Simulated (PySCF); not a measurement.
# Timings for C5H7N3O: LC-ωPBE and PBE0

C5H7N3O (SMILES CC(=O)c1cnn(C)n1) has 16 atoms, and is taken here as neutral and with spin multiplicity 1. A TDDFT calculation at the PBE0/def2-SVPD level (239 basis functions) finished in 46 s in PySCF, on 1 thread of an Intel Xeon Platinum 8488C (Sapphire Rapids). Every run below took under a minute.

Neighbour distances include: C–O 1.21 Å, N–N 1.30 to 1.31 Å, C–N 1.32 to 1.43 Å, C–C 1.41 to 1.50 Å. TDDFT calculations with polarisability, computed with PySCF 2.14.0 (with in-house routines). Settings: def2-SVPD (239 functions); density fitting.

| Method | Lowest singlet excitation (eV) | HOMO–LUMO gap (eV) | Wall time | Hardware | Notes |
| --- | --- | --- | --- | --- | --- |
| LC-ωPBE | 4.21 | 11.11 | 54 s | 1 thread, Arm Neoverse V2 | 3 singlets and 5 triplets; Tamm–Dancoff |
| PBE0 | 3.99 | 6.02 | 46 s | 1 thread, Intel Xeon Platinum 8488C (Sapphire Rapids) | 6 singlets and 2 triplets |

No cost ratio is given, since the runs differ in hardware and settings.

Each time is the wall time of a single run on a host shared with other jobs, which makes it rough. Results belong to these settings; their convergence is not shown here.
